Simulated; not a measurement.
# AlN2HF2: results and run times by method

AlN2HF2 (SMILES N#[N+][AlH-]([F])[F]) has 6 atoms, and is taken here as neutral and with spin multiplicity 1. A run at the MP2/def2-TZVPP level (180 basis functions) took 11 s, on 1 thread of an Intel Xeon at 2.5 GHz (Skylake/Cascade Lake).

Neighbour distances: Al–F 1.67 Å, Al–N 2.24 Å, N–N 1.10 Å, Al–H 1.57 Å. Single points, computed with an electronic-structure code. Hardware for each run: 1 thread of an Intel Xeon at 2.5 GHz (Skylake/Cascade Lake).
- PBE0 (def2-TZVPD, 206 functions; also forces): 17 s; energy −552.11045 hartree, HOMO–LUMO gap 7.15 eV, dipole 2.71 D
- MP2 (def2-TZVPP, 180 functions; 9 frozen orbitals): 11 s; energy −551.58342 hartree, correlation energy −0.96160 hartree
- CCSD(T) (def2-SVP, 79 functions; 9 frozen orbitals): 8.4 s; energy −550.92379 hartree, correlation energy −0.78204 hartree

No ratio to PBE0/def2-TZVPD is drawn for MP2/def2-TZVPP or CCSD(T)/def2-SVP, since the runs differ in settings.

Another geometry was used too. Neighbour distances: Al–F 1.65 Å, Al–N 2.01 Å, N–N 1.09 Å, Al–H 1.51 Å. Single point, run with an electronic-structure code. Settings: def2-SVP (79 functions); no search from other starts. r²SCAN-D4 took 2.6 s on 1 thread of an Intel Xeon at 2.5 GHz (Skylake/Cascade Lake). Result: energy −551.89008 hartree, HOMO–LUMO gap 4.12 eV.

The MP2/def2-TZVPP run was launched with `dft run input.yaml --threads 1 --pin off --max-ram 2610MiB --events-out events.jsonl --progress --plain --runs-dir runs`.

Each time is the wall time of a single run on a shared host, where other jobs can slow it. The times of the program are those of a development build of December 2026. Unless noted, its times include a search for a lower state from other starts. The results hold for the settings shown, and need not be converged.
